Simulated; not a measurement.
# CH8FNO2Si2 at 8 levels of theory: results, times and hardware

CH8FNO2Si2 (SMILES CN([SiH2]O)[SiH](O)F) has 15 atoms, and is taken here as neutral and with spin multiplicity 1. A run at the CCSD(T)/def2-TZVPP level (351 basis functions) finished in 19 s, on one NVIDIA H100 GPU and 2 threads of an AMD EPYC 7R13 (Zen 3). Every run below took under a minute.

Neighbour distances include: Si–F 1.60 Å, Si–O 1.63 to 1.64 Å, Si–N 1.69 to 1.74 Å, C–N 1.47 Å. Single points, computed with an electronic-structure code. Hardware for each run: one NVIDIA H100 GPU and 2 threads of an AMD EPYC 7R13 (Zen 3).

| Method | Basis | Energy (hartree) | Correlation energy (hartree) | HOMO–LUMO gap (eV) | Dipole (D) | Wall time | Notes |
| --- | --- | --- | --- | --- | --- | --- | --- |
| PBE-D4 | def2-TZVPP (351 functions) | −926.67166 | – | 5.43 | 1.53 | 8.0 s | also forces |
| r²SCAN-D4 | def2-TZVPP (351 functions) | −927.13201 | – | 6.24 | 1.57 | 4.8 s | also forces |
| B3LYP-D4 | def2-TZVPP (351 functions) | −927.41645 | – | 7.13 | 1.57 | 9.0 s | also forces |
| PBE0-D4 | def2-TZVPP (351 functions) | −926.74249 | – | 7.66 | – | 7.5 s |  |
| ωB97X-V | def2-TZVPP (351 functions) | −927.14538 | – | 12.02 | – | 10 s |  |
| B2PLYP | def2-TZVPP (351 functions) | −926.88330 | – | – | – | 8.5 s | 15 frozen orbitals |
| MP2 | def2-QZVPP (665 functions) | −925.92125 | −1.46436 | – | – | 13 s | 15 frozen orbitals |
| CCSD(T) | def2-TZVPP (351 functions) | −925.86708 | −1.44634 | – | – | 19 s | 15 frozen orbitals |

No ratio to PBE-D4/def2-TZVPP is drawn for the higher levels, because of different settings or a GPU on a shared host.

The CCSD(T)/def2-TZVPP run was launched with `dft run in.yaml --threads 2 --pin off --events-out ev --progress --plain --max-ram 32768MiB --backend cuda --devices 0, --max-vram 18GiB`.

Each time is the wall time of a single run on a host shared with other jobs, which makes it rough. Other jobs may have used the GPU too. The times of the program are those of a development build of December 2026. Unless noted, its times include a search for a lower state from other starts. The results hold for the settings shown, and need not be converged.
